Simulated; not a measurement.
# The cost of calculations on Ga3P3Te

The system is a crystal of composition Ga3P3Te. A run at the r²SCAN level (7 atoms, 10×10×4 k mesh) needed 18 s, on 1 thread of an AMD EPYC 9R45 (Zen 5). Every run below took under five minutes.

Cell: 7 atoms, space group P4/mmm, edges of 3.561, 3.561 and 11.230 Å, angles of 90°, 20.34 Å³ per atom. Single points with forces and stress, computed with an electronic-structure code. Settings: a 10×10×4 k mesh; no spin polarisation. Each run used 1 thread of an AMD EPYC 9R45 (Zen 5).
- PBE (plane waves to 420 eV with PAW; also bands on a path, DOS, Bader charges, populations and fields on a grid): 69 s; no gap, pressure 0.0 GPa, largest force 0.002 eV/Å
- r²SCAN (plane waves to 500 eV with PAW): 18 s; no gap, pressure −1.8 GPa, largest force 0.048 eV/Å

No cost ratio is given, since the runs differ in settings.

The r²SCAN run was launched with `dft run input.yaml --threads 1 --pin off --max-ram 2560MiB --backend cpu --events-out ev --progress --plain --runs-dir out`.

Times are wall-clock times, each measured once on a shared host, where other jobs can slow it. The program was a development build of December 2026, and later builds may differ in speed. Results belong to these settings; their convergence is not shown here.
